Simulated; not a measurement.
# The cost of calculations on C3H9BO2Si

C3H9BO2Si (SMILES C[SiH2]C1COBO1) has 16 atoms, and is taken here as neutral and with spin multiplicity 1. A run at the CCSD(T)/def2-SVP level (147 basis functions) finished in 30 s, on 4 threads of an Arm Neoverse V1.

Neighbour distances include: Si–C 1.87 to 1.90 Å, C–O 1.42 to 1.44 Å, B–O 1.36 Å, C–C 1.54 Å. Single points, run with an electronic-structure code. Hardware for each run: 4 threads of an Arm Neoverse V1.
- MP2 (def2-TZVPP, 354 functions; 11 frozen orbitals): 9.0 s; energy −583.60245 hartree, correlation energy −1.19488 hartree
- CCSD(T) (def2-SVP, 147 functions; 11 frozen orbitals): 30 s; energy −583.02330 hartree, correlation energy −1.05833 hartree

No cost ratio is given, since the runs differ in settings.

Another geometry was used too. Neighbour distances include: Si–C 1.89 to 1.91 Å, C–O 1.41 to 1.43 Å, B–O 1.35 to 1.36 Å, C–C 1.54 Å. Single point, run with an electronic-structure code. Settings: def2-SVP (147 functions); no search from other starts. r²SCAN-D4 took 2.0 s on 4 threads of an Arm Neoverse V1. Result: energy −584.10614 hartree.

The CCSD(T)/def2-SVP run was launched with `dft run input.yaml --threads 4 --pin off --max-ram 7830MiB --events-out events.jsonl --progress --plain --runs-dir runs`.

Each time is the wall time of a single run on a host shared with other jobs, which makes it rough. The program was a development build of December 2026, and later builds may differ in speed. Unless noted, its times include a search for a lower state from other starts. The results hold for the settings shown, and need not be converged.
